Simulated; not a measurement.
# How long does r²SCAN take for CH3FMgS?

CH3FMgS (SMILES C=[S+][MgH-][F]) has 7 atoms, and is taken here as neutral and with spin multiplicity 1. A run at the r²SCAN-D4/def2-SVP level (79 basis functions) finished in 2.4 s, on 1 thread of an Intel Xeon at 2.5 GHz (Skylake/Cascade Lake). Every run below took under ten seconds.

Neighbour distances include: Mg–S 2.64 Å, C–S 1.61 Å, Mg–F 1.72 Å, Mg–H 1.54 Å. Single points, computed with an electronic-structure code. Hardware for each run: 1 thread of an Intel Xeon at 2.5 GHz (Skylake/Cascade Lake).
- r²SCAN-D4 (def2-SVP, 79 functions; no search from other starts): 2.4 s; energy −737.61724 hartree
- HF (STO-3G, 31 functions): 0.31 s; energy −727.42119 hartree

No ratio is drawn from the two times, since the runs differ in settings.

The r²SCAN-D4/def2-SVP run was launched with `dft run input.yaml --threads 1 --pin off --max-ram 2610MiB --events-out events.jsonl --progress --plain --runs-dir runs`.

Times are wall-clock times, each measured once on a host shared with other jobs, which makes it rough. The times of the program are those of a development build of December 2026. Unless noted, its times include a search for a lower state from other starts. Results belong to these settings; their convergence is not shown here.
